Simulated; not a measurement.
# C6H18Ga2O2: results and run times by method

C6H18Ga2O2 has 28 atoms, and is taken here as neutral and with spin multiplicity 3, which need not be its ground state. A run at the PBE0-D4/def2-SVP level (266 basis functions) took 42 s, on 4 threads of an Arm Neoverse V2. Every run below took under a minute.

Neighbour distances include: Ga–Ga 3.03 Å, Ga–O 1.99 Å, Ga–C 1.98 Å, C–O 1.42 Å. Single points, computed with an electronic-structure code. Settings: def2-SVP (266 functions); unrestricted; no search from other starts. Each run used 4 threads of an Arm Neoverse V2.

| Method | Energy (hartree) | Wall time | Notes |
| --- | --- | --- | --- |
| PBE-D4 | −4237.68632 | 17 s | started from an earlier run |
| r²SCAN-D4 | −4238.51165 | 38 s | started from an earlier run |
| PBE0-D4 | −4237.79024 | 42 s |  |

No ratio to PBE-D4 is drawn for r²SCAN-D4 or PBE0-D4, because of different settings or a start from an earlier run.

The PBE0-D4 run was launched with `dft run in.yaml --threads 4 --pin off --events-out ev --progress --plain --max-ram 6963MiB`.

Each time is the wall time of a single run on a host shared with other jobs, which makes it rough. The times of the program are those of a development build of December 2026. The results hold for the settings shown, and need not be converged.
